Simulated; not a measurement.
# How long does PBE0 take for MgPtH5?

MgPtH5 has 7 atoms, and is taken here with a charge of −1 and with spin multiplicity 1. A run at the PBE0-D4/def2-SVPD level (96 basis functions) finished in 1.1 s, on 4 threads of an AMD EPYC 7R43 (Zen 3). Every run below took under ten seconds.

Neighbour distances: Mg–Pt 2.59 Å, Pt–H 1.61 Å. Single points, run with an electronic-structure code. Settings: core potential. Each one ran with 4 threads of an AMD EPYC 7R43 (Zen 3).

| Method | Basis | Energy (hartree) | Wall time | Notes |
| --- | --- | --- | --- | --- |
| LDA | def2-TZVPPD | −321.35645 | 1.5 s |  |
| PBE-D4 | def2-TZVPPD | −322.42012 | 1.6 s |  |
| r²SCAN-D4 | def2-TZVPPD | −322.52363 | 3.1 s |  |
| B3LYP-D4 | def2-TZVPPD | −322.57742 | 2.3 s |  |
| PBE0-D4 | def2-SVPD (96 functions) | −322.28185 | 1.1 s |  |
| ωB97M-V | def2-TZVPPD | −322.35445 | 7.2 s |  |
| B2PLYP | def2-TZVPPD | −322.27354 | 4.3 s | 1 frozen orbital |

At the same numerical settings on the same kind of machine, r²SCAN-D4/def2-TZVPPD took about 1.9 times as long as PBE-D4/def2-TZVPPD, ωB97M-V/def2-TZVPPD about 4.4 times and B2PLYP/def2-TZVPPD about 2.6 times. No ratio to PBE-D4/def2-TZVPPD is drawn for PBE0-D4/def2-SVPD, since the runs differ in settings.

The PBE0-D4/def2-SVPD run was launched with `dft run input.yaml --threads 4 --pin off --max-ram 10240MiB --backend cpu --events-out ev --progress --plain --runs-dir out`.

Times are wall-clock times, each measured once on a host shared with other jobs, which makes it rough. The times of the program are those of a development build of December 2026. Unless noted, its times include a search for a lower state from other starts. The results hold for the settings shown, and need not be converged.
